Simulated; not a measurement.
How long does CCSD(T) take for CH9NSn?

CH9NSn has 12 atoms, and is taken here as neutral and with spin multiplicity 1. A run at the CCSD(T)/def2-TZVPP level (238 basis functions) took 2.4 min, on 4 threads of an Arm Neoverse V2. Every run below took under five minutes.

Neighbour distances include: Sn–N 2.19 Å, Sn–C 2.66 Å, Sn–H 1.70 to 1.74 Å, N–H 1.02 to 1.20 Å. The geometry comes from a search for a transition state. Single points, computed with an electronic-structure code. Settings: core potential. Hardware for each run: 4 threads of an Arm Neoverse V2.

Method     Basis                       Energy (hartree)  Correlation energy (hartree)  HOMO–LUMO gap (eV)  Wall time  Notes
LDA        def2-TZVPP (238 functions)  −311.28784        –                             –                   1.0 s
PBE-D4     def2-TZVPP (238 functions)  −312.38205        –                             –                   1.6 s
B97M-V     def2-TZVPP (238 functions)  −312.51123        –                             –                   7.5 s
r²SCAN-D4  def2-TZVPP (238 functions)  −312.53675        –                             –                   3.5 s
B3LYP-D4   def2-TZVPP (238 functions)  −312.61081        –                             –                   2.1 s
PBE0-D4    def2-TZVPP (238 functions)  −312.40371        –                             5.51                2.1 s
ωB97M-V    def2-TZVPP (238 functions)  −312.38996        –                             –                   7.0 s
PBE-QIDH   def2-TZVPP (238 functions)  −312.18799        –                             –                   4.5 s      6 frozen orbitals
MP2        def2-QZVPP (466 functions)  −311.85766        −1.02921                      –                   18 s       6 frozen orbitals
RPA@PBE    def2-TZVPP (238 functions)  −312.03963        −1.26674                      –                   5.5 s      6 frozen orbitals
CCSD(T)    def2-TZVPP (238 functions)  −311.66995        −0.84874                      –                   2.4 min    6 frozen orbitals

On like hardware and at like settings, PBE-QIDH/def2-TZVPP took about 2.7 times as long as PBE-D4/def2-TZVPP, RPA@PBE/def2-TZVPP about 3.3 times and CCSD(T)/def2-TZVPP about 85 times. No ratio to PBE-D4/def2-TZVPP is drawn for MP2/def2-QZVPP, since the runs differ in settings.

The CCSD(T)/def2-TZVPP run was launched with:
    dft run in.yaml --threads 4 --pin off --events-out ev --progress --plain --max-ram 9574MiB

Times are wall-clock times, each measured once on a shared host, where other jobs can slow it. The program was a development build of December 2026, and later builds may differ in speed. Unless noted, its times include a search for a lower state from other starts. The results hold for the settings shown, and need not be converged.
